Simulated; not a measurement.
# The cost of calculations on Li2F

Li2F has 3 atoms, and is taken here as neutral and with spin multiplicity 2. A run at the PBE0-D4/def2-TZVP level (59 basis functions) finished in 0.90 s, on 2 threads of an Arm Neoverse V2.

Neighbour distances: Li–F 1.66 Å. Single points, run with an electronic-structure code. Settings: def2-TZVP (59 functions); unrestricted. Hardware for each run: 2 threads of an Arm Neoverse V2.

| Method | Energy (hartree) | Wall time | Notes |
| --- | --- | --- | --- |
| PBE-D4 | −114.86638 | 0.55 s | no search from other starts; started from an earlier run |
| r²SCAN-D4 | −114.95243 | 1.2 s | no search from other starts; started from an earlier run |
| PBE0-D4 | −114.86985 | 0.90 s |  |

No ratio to PBE-D4 is drawn for r²SCAN-D4 or PBE0-D4, because of different settings or a start from an earlier run.

The PBE0-D4 run was launched with `dft run in.yaml --threads 2 --pin off --events-out ev --progress --plain --max-ram 4352MiB`.

Each time is the wall time of a single run on a shared host, where other jobs can slow it. The program was a development build of December 2026, and later builds may differ in speed. Unless noted, its times include a search for a lower state from other starts. The results hold for the settings shown, and need not be converged.
